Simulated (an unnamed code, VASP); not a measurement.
# How long does r²SCAN take for CuGeN?

The system is a crystal of composition CuGeN. A relaxation of cell and atoms at the r²SCAN+rVV10 level (6 atoms, 12×12×4 k mesh) took 3.1 h in VASP, with 1 MPI rank on an Intel Xeon (Emerald Rapids).

Starting cell: 6 atoms, space group P6_3/mmc, edges of 3.292, 3.292 and 8.337 Å, angles of 90°, 90° and 120°, 13.04 Å³ per atom. Relaxation of cell and atoms, computed with VASP 6.6.1. Settings: plane waves to 660 eV with PAW (Cu, Ge_d, N); a 12×12×4 k mesh; no spin polarisation. r²SCAN+rVV10 took 3.1 h with 1 MPI rank on an Intel Xeon (Emerald Rapids). Result: relaxed volume 13.50 Å³/atom, no gap.

The time of r²SCAN+rVV10 includes a first relaxation with PBE, which took 30 min.

Starting cell: 6 atoms, space group P1, edges of 3.282, 3.307 and 8.232 Å, angles of 89°, 91.6° and 119.3°, 12.98 Å³ per atom. Relaxation of cell and atoms, run with the unnamed code. Settings: plane waves to 420 eV with PAW; a 6×6×2 k mesh; no spin polarisation; PBEsol. Result: relaxed volume 12.09 Å³/atom, gap 0.08 eV.

Each step of the r²SCAN+rVV10 run was launched with `mpirun -np 1 vasp_std > vasp.out`.

Each time is the wall time of a single run on a shared host, where other jobs can slow it. The unnamed code was a development build of December 2026. Gaps are read on the k mesh, which can miss the band edges. The results hold for the settings shown, and need not be converged.
